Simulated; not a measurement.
# How long does CCSD(T) take for C3N6O3W?

C3N6O3W has 13 atoms, and is taken here as neutral and with spin multiplicity 3, which need not be its ground state. A run at the CCSD(T)/def2-SVP level (200 basis functions) needed 37 s, on one NVIDIA H100 GPU and 2 threads of an AMD EPYC 7R13 (Zen 3), building on an earlier run.

Neighbour distances: W–N 2.11 Å, W–C 1.99 to 2.03 Å, N–N 1.12 to 1.13 Å, C–O 1.16 to 1.17 Å. No bond of normal length joins C3N4O3W and N2, which come within 3.13 Å. Single points, run with an electronic-structure code. Settings: unrestricted; no search from other starts; core potential; started from an earlier run. Hardware for each run: one NVIDIA H100 GPU and 2 threads of an AMD EPYC 7R13 (Zen 3).

| Method | Basis | Energy (hartree) | Correlation energy (hartree) | Wall time | Notes |
| --- | --- | --- | --- | --- | --- |
| BLYP-D4 | def2-TZVP (412 functions) | −735.94100 | – | 6.0 s | density fitting |
| PBE-D4 | def2-TZVP (412 functions) | −735.34793 | – | 8.0 s | density fitting |
| r²SCAN-D4 | def2-TZVP (412 functions) | −735.69195 | – | 8.0 s | density fitting |
| CAM-B3LYP-D4 | def2-TZVP (412 functions) | −735.65128 | – | 6.0 s | density fitting |
| PBE0-D4 | def2-TZVP (412 functions) | −735.22564 | – | 6.5 s | density fitting |
| MP2 | def2-TZVP (412 functions) | −734.32470 | −2.68391 | 11 s | 12 frozen orbitals |
| RPA@PBE | def2-TZVP (412 functions) | −735.42142 | −3.96675 | 12 s | 12 frozen orbitals |
| CCSD(T) | def2-SVP (200 functions) | −733.09615 | −2.29368 | 37 s | 12 frozen orbitals |

No ratio to PBE-D4/def2-TZVP is drawn for the higher levels, because of different settings or a start from an earlier run. ⟨S²⟩ of the unrestricted determinant reaches 2.39, against 2.00 for a pure spin state.

The CCSD(T)/def2-SVP run was launched with `dft run in.yaml --threads 2 --pin off --events-out ev --progress --plain --max-ram 32768MiB --backend cuda --devices 0, --max-vram 18GiB`.

Times are wall-clock times, each measured once on a host shared with other jobs, which makes it rough. Other jobs may have used the GPU too. The times of the program are those of a development build of December 2026. Results belong to these settings; their convergence is not shown here.
